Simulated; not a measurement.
# SnSi2H5OF at 2 levels of theory: results, times and hardware

SnSi2H5OF (SMILES [F][Sn-2][SiH]=[O+][SiH3].[H+]) has 10 atoms, and is taken here as neutral and with spin multiplicity 1. A run at the r²SCAN-D4/def2-SVP level (115 basis functions) took 2.3 s, on 2 threads of an Intel Xeon Platinum 8259CL (Cascade Lake). Every run below took under ten seconds.

Neighbour distances: Sn–Si 2.67 Å, Sn–F 2.08 Å, Si–O 1.62 to 1.63 Å, Si–H 1.46 to 1.49 Å. No bond of normal length joins SnSi2H4OF and H, which come within 2.15 Å. Single points, run with an electronic-structure code. Each one ran with 2 threads of an Intel Xeon Platinum 8259CL (Cascade Lake).
- r²SCAN-D4 (def2-SVP, 115 functions; no search from other starts; core potential): 2.3 s; energy −971.02095 hartree, HOMO–LUMO gap 3.19 eV
- HF (STO-3G, 60 functions): 0.85 s; energy −6709.19830 hartree

No ratio is drawn from the two times, since the runs differ in settings.

The r²SCAN-D4/def2-SVP run was launched with `dft run input.yaml --threads 2 --pin off --max-ram 4350MiB --events-out events.jsonl --progress --plain --runs-dir runs`.

Times are wall-clock times, each measured once on a shared host, where other jobs can slow it. The program was a development build of December 2026, and later builds may differ in speed. Unless noted, its times include a search for a lower state from other starts. Results belong to these settings; their convergence is not shown here.
